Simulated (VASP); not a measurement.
# The cost of calculations on KMgH3

The system is a crystal of composition KMgH3. A run at the r²SCAN+rVV10 level (10 atoms, 6×6×6 k mesh) finished in 9.9 min in VASP, with 1 MPI rank on an Intel Xeon.

Cell: 10 atoms, space group Pm-3m, edges of 5.624 Å, angles of 60°, 12.58 Å³ per atom. Single points with forces and stress, computed with VASP 6.6.1. Settings: a 6×6×6 k mesh; no spin polarisation. Each one ran with 1 MPI rank on an Intel Xeon.

| Method | Basis | Gap (eV) | Pressure (GPa) | Wall time | Notes |
| --- | --- | --- | --- | --- | --- |
| PBEsol | PAW (H, K_sv, Mg), 600 eV | 2.37 | 0.0 | 2.0 min | also fields on a grid |
| r²SCAN+rVV10 | PAW (H, K_sv, Mg), 660 eV | 3.18 | −0.1 | 9.9 min |  |

No ratio is drawn from the two times, since the runs differ in settings. The time of r²SCAN+rVV10 includes a first step with PBE, which took 1.8 min.

Each step of the r²SCAN+rVV10 run was launched with `mpirun -np 1 vasp_std > vasp.out`.

Each time is the wall time of a single run on a host shared with other jobs, which makes it rough. Gaps are read on the k mesh, which can miss the band edges. The results hold for the settings shown, and need not be converged.
